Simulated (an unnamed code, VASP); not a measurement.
# The cost of calculations on CrCdF6

The system is a crystal of composition CrCdF6. A run at the r²SCAN+U level (8 atoms, 5×5×5 k mesh) finished in 25 min in VASP, with 1 MPI rank on an AMD EPYC (Zen 5).

Cell: 8 atoms, space group R-3, edges of 5.551 Å, angles of 55.2°, 13.42 Å³ per atom. Single points with forces, stress and populations, run with VASP 6.6.1. Settings: a 5×5×5 k mesh; spin-polarised.

| Method | Basis | Gap (eV) | Pressure (GPa) | Largest force (eV/Å) | Net moment (μB) | Wall time | Hardware | Notes |
| --- | --- | --- | --- | --- | --- | --- | --- | --- |
| LDA+U | PAW (Cd, Cr_pv, F), 600 eV | 1.98 | −5.0 | 0.312 | 2.00 | 4.6 min | 1 MPI rank, Intel Xeon Platinum 8488C (Sapphire Rapids) | U = 5 eV on Cr; also fields on a grid |
| PBE+U | PAW (Cd, Cr_pv, F), 600 eV | 2.24 | 4.3 | 0.192 | 2.00 | 4.9 min | 1 MPI rank, Intel Xeon Platinum 8488C (Sapphire Rapids) | U = 5 eV on Cr; also fields on a grid |
| r²SCAN+U | PAW (Cd, Cr_pv, F), 660 eV | 0.98 | −0.9 | 0.202 | 2.00 | 25 min | 1 MPI rank, AMD EPYC (Zen 5) | U = 3 eV on Cr |

No ratio to PBE+U is drawn for r²SCAN+U, since the runs differ in hardware and settings. The time of r²SCAN+U includes a first step with PBE, which took 6.7 min.

Starting cell: 8 atoms, space group R-3, edges of 5.482 Å, angles of 55.2°, 12.92 Å³ per atom. Relaxation of cell and atoms, run with the unnamed code. Further output: DOS, Bader charges, populations and fields on a grid. Settings: plane waves to 500 eV with PAW; a 4×4×4 k mesh; spin-polarised; started from an earlier run; r²SCAN+U (U = 2.87 eV on Cr). Result: relaxed volume 13.33 Å³/atom, gap 1.64 eV, net moment 2.00 μB.

Each step of the r²SCAN+U (VASP) run was launched with `mpirun -np 1 vasp_std > vasp.out`.

Each time is the wall time of a single run on a host shared with other jobs, which makes it rough. Gaps are read on the k mesh, which can miss the band edges. Results belong to these settings; their convergence is not shown here.
